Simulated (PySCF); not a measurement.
# The cost of calculations on C6H8F2O

C6H8F2O (SMILES FC1C2CCC(O2)C1F) has 17 atoms, and is taken here as neutral and with spin multiplicity 1. A TDDFT calculation at the PBE0/def2-SVPD level (253 basis functions) needed 97 s in PySCF, on 1 thread of an Arm Neoverse N1. Every run below took under five minutes.

Neighbour distances: C–F 1.37 Å, C–O 1.41 to 1.42 Å, C–C 1.54 to 1.55 Å, C–H 1.09 Å. TDDFT calculations with polarisability, computed with PySCF 2.14.0 (with in-house routines). Settings: def2-SVPD (253 functions); density fitting. Hardware for each run: 1 thread of an Arm Neoverse N1.

| Method | Lowest singlet excitation (eV) | HOMO–LUMO gap (eV) | Wall time | Notes |
| --- | --- | --- | --- | --- |
| PBE0 | 7.42 | 8.58 | 97 s | 6 singlets and 2 triplets |
| ωB97X-D | 7.98 | 12.15 | 87 s | 3 singlets |

No ratio is drawn from the two times, since the runs differ in settings.

Times are wall-clock times, each measured once on a shared host, where other jobs can slow it. The results hold for the settings shown, and need not be converged.
